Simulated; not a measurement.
# AlBH2F at 6 levels of theory: results, times and hardware

AlBH2F has 5 atoms, and is taken here as neutral and with spin multiplicity 2. A run at the CCSD(T)/def2-TZVPP level (132 basis functions) needed 29 s, on 2 threads of a virtual AMD Turin.

Neighbour distances: Al–F 1.64 Å, Al–B 2.02 Å, B–H 1.19 Å. Single points, run with an electronic-structure code. Settings: def2-TZVPP (132 functions); unrestricted. Each run used 2 threads of a virtual AMD Turin.
- PBE-D4: 2.2 s; energy −368.10515 hartree
- r²SCAN-D4: 3.7 s; energy −368.29324 hartree
- B3LYP-D4: 2.2 s; energy −368.41294 hartree
- PBE0-D4: 2.3 s; energy −368.13140 hartree
- ωB97M-V: 7.0 s; energy −368.31632 hartree
- CCSD(T) (7 frozen orbitals): 29 s; energy −367.71700 hartree, correlation energy −0.45178 hartree

No ratio to PBE-D4 is drawn for the higher levels, because of different settings or searches for a lower state.

The CCSD(T) run was launched with `dft run in.yaml --threads 2 --pin off --events-out ev --progress --plain --max-ram 4352MiB`.

Times are wall-clock times, each measured once on a host shared with other jobs, which makes it rough. The times of the program are those of a development build of December 2026. Unless noted, its times include a search for a lower state from other starts. The results hold for the settings shown, and need not be converged.
